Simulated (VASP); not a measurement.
# What LDA and r²SCAN cost for Li3CuOF3

The system is a crystal of composition Li3CuOF3. A run at the r²SCAN level (8 atoms, 9×9×3 k mesh) finished in 16 min in VASP, with 1 MPI rank on an Intel Xeon.

Cell: 8 atoms, space group P4/mmm, edges of 2.728, 2.728 and 8.746 Å, angles of 90°, 8.14 Å³ per atom. Single point with forces, stress, populations and fields on a grid, run with VASP 6.6.1. Settings: plane waves to 750 eV with PAW (Cu, F, Li_sv, O); a 7×7×3 k mesh; spin-polarised. LDA took 2.3 min with 1 MPI rank on an Intel Xeon. Result: no gap, pressure −0.1 GPa, net moment 0.03 μB.

Another cell: 8 atoms, space group P4/mmm, edges of 2.778, 2.778 and 8.912 Å, angles of 90°, 8.60 Å³ per atom. Single point with forces, stress, populations and fields on a grid, computed with VASP 6.6.1. Settings: plane waves to 830 eV with PAW (Cu, F, Li_sv, O); a 9×9×3 k mesh; spin-polarised. r²SCAN took 16 min with 1 MPI rank on an Intel Xeon. Result: no gap, pressure −0.3 GPa, largest force 0.018 eV/Å.

The time of r²SCAN includes a first step with PBE, which took 4.3 min.

Each step of the r²SCAN run was launched with `mpirun -np 1 vasp_std > vasp.out`.

Times are wall-clock times, each measured once on a shared host, where other jobs can slow it. The results hold for the settings shown, and need not be converged.
